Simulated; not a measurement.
# Ta8O19Cl: results and run times by method

The system is a supercell of composition Ta8O19Cl with a charge of +1 per cell. A run at the HSE06 level (28 atoms, 1×1×1 shifted k mesh) needed 76 s, on 8 threads of an Arm Neoverse N1, building on an earlier run. Every run below took under five minutes.

Cell: 28 atoms, edges of 12.505, 6.727 and 13.272 Å, angles of 68.6°, 30.1° and 81.3°, 17.42 Å³ per atom. Single points with forces, run with an electronic-structure code. Settings: a 1×1×1 shifted k mesh; no spin polarisation. Each run used 8 threads of an Arm Neoverse N1.

| Method | Basis | Gap (eV) | Largest force (eV/Å) | Wall time | Notes |
| --- | --- | --- | --- | --- | --- |
| PBEsol | PAW (an earlier set), 550 eV | 3.38 | 0.035 | 7.4 s |  |
| r²SCAN | PAW (an earlier set), 500 eV | 3.85 | 0.158 | 11 s |  |
| HSE06 | PAW (an earlier set), 420 eV | 4.92 | 0.295 | 76 s | started from an earlier run; also populations and analysis of states |

No ratio to PBEsol is drawn for r²SCAN or HSE06, since the runs differ in settings.

The HSE06 run was launched with `dft run input.yaml --threads 8 --pin off --max-ram 19783MiB --backend cpu --events-out ev --progress --plain --runs-dir out`.

Each time is the wall time of a single run on a host shared with other jobs, which makes it rough. The times of the program are those of a development build of December 2026. Gaps lie between the cell's highest filled and lowest empty level on the k mesh. The 1×1×1 mesh is coarse, and a denser one would cost more. Results belong to these settings; their convergence is not shown here.
